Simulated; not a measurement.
# Timings for LiSi2H3F: PBE, CCSD(T) and more

LiSi2H3F (SMILES [Li][Si-](F)[SiH3]) has 7 atoms, and is taken here with a charge of −1 and with spin multiplicity 1. A run at the CCSD(T)/def2-TZVPPD level (209 basis functions) needed 86 s, on 2 threads of an Arm Neoverse V1. Every run below took under five minutes.

Neighbour distances: Si–Si 2.39 Å, Si–F 1.68 Å, Li–Si 2.61 Å, Si–H 1.51 to 1.52 Å. Single points, run with an electronic-structure code. Settings: def2-TZVPPD (209 functions). Hardware for each run: 2 threads of an Arm Neoverse V1.
- PBE-D4: 3.8 s; energy −687.85371 hartree
- r²SCAN-D4: 8.5 s; energy −688.16016 hartree
- B3LYP-D4: 4.9 s; energy −688.32585 hartree
- PBE0-D4: 5.5 s; energy −687.90460 hartree, HOMO–LUMO gap 1.63 eV
- ωB97M-V: 17 s; energy −688.17346 hartree
- CCSD(T) (11 frozen orbitals): 86 s; energy −687.20106 hartree, correlation energy −0.62970 hartree

On like hardware and at like settings, r²SCAN-D4 took about 2.2 times as long as PBE-D4, ωB97M-V about 4.3 times and CCSD(T) about 23 times. The highest filled level lies above zero in at least one run, where the extra charge is then held only by the finite basis.

The CCSD(T) run was launched with `dft run in.yaml --threads 2 --pin off --events-out ev --progress --plain --max-ram 4352MiB`.

Times are wall-clock times, each measured once on a shared host, where other jobs can slow it. The times of the program are those of a development build of December 2026. Unless noted, its times include a search for a lower state from other starts. The results hold for the settings shown, and need not be converged.
